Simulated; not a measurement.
# The cost of calculations on CH3F2

CH3F2 has 6 atoms, and is taken here with a charge of −1 and with spin multiplicity 1. A run at the CCSD(T)/def2-TZVPPD level (168 basis functions) finished in 22 s, on 2 threads of an Arm Neoverse N1. Every run below took under a minute.

Neighbour distances: C–F 1.43 Å, C–H 1.09 Å. No bond of normal length joins F and CH3F, which come within 2.45 Å. Single points, computed with an electronic-structure code. Each one ran with 2 threads of an Arm Neoverse N1.

| Method | Basis | Energy (hartree) | Correlation energy (hartree) | HOMO–LUMO gap (eV) | Wall time | Notes |
| --- | --- | --- | --- | --- | --- | --- |
| BLYP-D4 | def2-TZVPPD (168 functions) | −239.69530 | – | – | 2.3 s |  |
| PBE-D4 | def2-TZVPPD (168 functions) | −239.47767 | – | – | 2.1 s |  |
| B97M-V | def2-TZVPPD (168 functions) | −239.64053 | – | – | 8.0 s |  |
| r²SCAN-D4 | def2-TZVPPD (168 functions) | −239.60706 | – | – | 3.8 s |  |
| B3LYP-D4 | def2-TZVPPD (168 functions) | −239.73382 | – | – | 2.9 s |  |
| PBE0-D4 | def2-TZVPPD (168 functions) | −239.47468 | – | 5.07 | 2.5 s |  |
| ωB97M-V | def2-TZVPPD (168 functions) | −239.64106 | – | – | 8.5 s |  |
| B2PLYP | def2-TZVPPD (168 functions) | −239.57847 | – | – | 4.9 s | 3 frozen orbitals |
| MP2 | def2-QZVPPD (294 functions) | −239.36959 | −0.78308 | – | 13 s | 3 frozen orbitals |
| RPA@PBE | def2-TZVPPD (168 functions) | −239.65618 | −1.12238 | – | 5.0 s | 3 frozen orbitals |
| CCSD(T) | def2-TZVPPD (168 functions) | −239.33644 | −0.75914 | – | 22 s | 3 frozen orbitals |

At the same numerical settings on the same kind of machine, B2PLYP/def2-TZVPPD took about 2.3 times as long as PBE-D4/def2-TZVPPD, RPA@PBE/def2-TZVPPD about 2.4 times and CCSD(T)/def2-TZVPPD about 10 times. No ratio to PBE-D4/def2-TZVPPD is drawn for MP2/def2-QZVPPD, since the runs differ in settings.

The CCSD(T)/def2-TZVPPD run was launched with `dft run in.yaml --threads 2 --pin off --events-out ev --progress --plain --max-ram 4352MiB`.

Times are wall-clock times, each measured once on a shared host, where other jobs can slow it. The program was a development build of December 2026, and later builds may differ in speed. Unless noted, its times include a search for a lower state from other starts. The results hold for the settings shown, and need not be converged.
